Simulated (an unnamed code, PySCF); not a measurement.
# What PBE and CCSDT(Q) cost for CH4Si

CH4Si has 6 atoms, and is taken here with a charge of +1 and with spin multiplicity 4, which need not be its ground state. A run at the CCSDT(Q)/cc-pVDZ level (52 basis functions) took 39 s in the unnamed code, on 1 thread of an AMD EPYC 7B13 (Zen 3). Every run below took under five minutes.

Neighbour distances: Si–C 1.88 Å, Si–H 1.49 Å, C–H 1.09 Å. Single points, computed with the unnamed code. Settings: unrestricted.

| Method | Basis | Energy (hartree) | Correlation energy (hartree) | Wall time | Hardware | Notes |
| --- | --- | --- | --- | --- | --- | --- |
| LDA | cc-pVDZ (52 functions) | −327.89979 | – | 1.4 s | 1 thread, AMD EPYC 7B13 (Zen 3) |  |
| PBE | cc-pVDZ (52 functions) | −329.26572 | – | 2.4 s | 1 thread, AMD EPYC 7B13 (Zen 3) |  |
| r²SCAN | cc-pVDZ (52 functions) | −329.42534 | – | 2.2 s | 1 thread, AMD EPYC 7B13 (Zen 3) |  |
| HF | cc-pVDZ (52 functions) | −328.65560 | – | 0.54 s | 1 thread, AMD EPYC 7B13 (Zen 3) |  |
| B3LYP | cc-pVDZ (52 functions) | −329.49289 | – | 1.5 s | 1 thread, AMD EPYC 7B13 (Zen 3) |  |
| PBE0 | cc-pVDZ (52 functions) | −329.30200 | – | 1.5 s | 1 thread, AMD EPYC 7B13 (Zen 3) |  |
| ωB97M-V | cc-pVDZ (52 functions) | −329.40865 | – | 5.5 s | 1 thread, AMD EPYC 7B13 (Zen 3) |  |
| B2PLYP | cc-pVDZ (52 functions) | −329.29362 | – | 2.4 s | 1 thread, AMD EPYC 7B13 (Zen 3) | 6 frozen orbitals |
| RPA@PBE | cc-pVDZ (52 functions) | −329.01655 | −0.38123 | 3.1 s | 1 thread, AMD EPYC 7B13 (Zen 3) | 6 frozen orbitals |
| CCSD(T) | cc-pVDZ (52 functions) | −328.88742 | −0.23182 | 3.3 s | 1 thread, AMD EPYC 7B13 (Zen 3) | 6 frozen orbitals |
| CCSD(T) | cc-pVTZ (120 functions) | −328.95801 | −0.27582 | 15 s | 1 × NVIDIA H100 + 2 threads, AMD EPYC 7R13 (Zen 3) | 6 frozen orbitals; also forces |
| CCSDT(Q) | cc-pVDZ (52 functions) | −328.88888 | −0.23328 | 39 s | 1 thread, AMD EPYC 7B13 (Zen 3) | 6 frozen orbitals |

No ratio to PBE/cc-pVDZ is drawn for the higher levels, because of different hardware or settings or searches for a lower state. CCSDT(Q)/cc-pVDZ lies 1.46 millihartree below CCSD(T)/cc-pVDZ.

Another geometry was used too. Neighbour distances: Si–C 1.89 Å, Si–H 1.50 Å, C–H 1.10 Å. Single points, run with PySCF 2.14.0 (with in-house routines). Settings: ma-def2-TZVP (100 functions); unrestricted. Each run used 1 thread of an Intel Xeon Platinum 8259CL (Cascade Lake).

| Method | Energy (hartree) | Correlation energy (hartree) | Notes |
| --- | --- | --- | --- |
| HF | −328.67809 | – | density fitting |
| M06-2X | −329.44761 | – | density fitting |
| MP2 | −328.89682 | −0.21871 | 6 frozen orbitals |
| CCSD(T) | −328.94504 | −0.26693 | 6 frozen orbitals |

MP2 gives 82 % of the correlation energy of CCSD(T). The T1 diagnostic reaches 0.048, so coupled cluster is less dependable here than usual.

The CCSDT(Q)/cc-pVDZ run was launched with `dft run in.yaml --threads 1 --pin off --events-out ev --progress --plain --max-ram 2393MiB`.

Times are wall-clock times, each measured once on a host shared with other jobs, which makes it rough. Other jobs may have used the GPU too. The unnamed code was a development build of December 2026, and later builds may differ in speed. Unless noted, its times include a search for a lower state from other starts. The results hold for the settings shown, and need not be converged.
